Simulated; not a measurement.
# C6H5BO: results and run times by method

C6H5BO (SMILES C#CC1=CB(O)C=C1) has 13 atoms, and is taken here as neutral and with spin multiplicity 1. A run at the CCSD(T)/def2-SVP level (137 basis functions) finished in 61 s, on 2 threads of an Intel Xeon at 2.5 GHz (Skylake/Cascade Lake). Every run below took under five minutes.

Neighbour distances include: B–O 1.35 Å, C–C 1.22 to 1.51 Å, B–C 1.58 to 1.59 Å, O–H 0.96 Å. Single points, run with an electronic-structure code. Each one ran with 2 threads of an Intel Xeon at 2.5 GHz (Skylake/Cascade Lake).

| Method | Basis | Energy (hartree) | Correlation energy (hartree) | Wall time | Notes |
| --- | --- | --- | --- | --- | --- |
| MP2 | def2-TZVPP (318 functions) | −330.99101 | −1.24497 | 32 s | 8 frozen orbitals |
| CCSD(T) | def2-SVP (137 functions) | −330.48624 | −1.11184 | 61 s | 8 frozen orbitals |

No ratio is drawn from the two times, since the runs differ in settings.

Another geometry was used too. Neighbour distances include: B–O 1.33 Å, C–C 1.20 to 1.49 Å, B–C 1.58 to 1.59 Å, O–H 0.96 Å. Single point, computed with an electronic-structure code. Settings: def2-SVP (137 functions); no search from other starts. r²SCAN-D4 took 5.1 s on 2 threads of an Intel Xeon at 2.5 GHz (Skylake/Cascade Lake). Result: energy −331.22397 hartree, HOMO–LUMO gap 2.35 eV.

The CCSD(T)/def2-SVP run was launched with `dft run input.yaml --threads 2 --pin off --max-ram 5220MiB --events-out events.jsonl --progress --plain --runs-dir runs`.

Times are wall-clock times, each measured once on a shared host, where other jobs can slow it. The program was a development build of December 2026, and later builds may differ in speed. Unless noted, its times include a search for a lower state from other starts. The results hold for the settings shown, and need not be converged.
